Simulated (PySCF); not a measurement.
# How long does G₀W₀@PBE0 take for C2H3Cl2F?

The system is C2H3Cl2F in a periodic box. A run at the G₀W₀@PBE0 level (8 atoms, 1×1×1 k mesh) took 94 s in PySCF, on 2 threads of an Intel Xeon at 2.5 GHz (Skylake/Cascade Lake), building on an earlier run. Every run below took under five minutes.

Cell: 8 atoms, edges of 12.000, 13.000 and 13.000 Å, angles of 90°. Single points, run with PySCF 2.14.0. Settings: Gaussian basis cc-pvdz (all-electron); a 1×1×1 k mesh; no spin polarisation; integrals read from an earlier run. Hardware for each run: 2 threads of an Intel Xeon at 2.5 GHz (Skylake/Cascade Lake).
- RPA@PBE (13 frozen bands; time includes a second solve with a finite-size correction): 1.8 min; correlation energy −3.906 eV/atom
- G₀W₀@PBE0 (13 frozen bands): 94 s; gap 13.52 eV

No ratio is drawn from the two times, because of a start from an earlier run. The 13.52 eV of G₀W₀@PBE0 is a quasiparticle gap; its starting point has 8.88 eV.

The G₀W₀@PBE0 run was launched with `OMP_NUM_THREADS=2 python -u run.py > log`.

Each time is the wall time of a single run on a host shared with other jobs, which makes it rough. Gaps lie between the cell's highest filled and lowest empty level on the k mesh. Results belong to these settings; their convergence is not shown here.
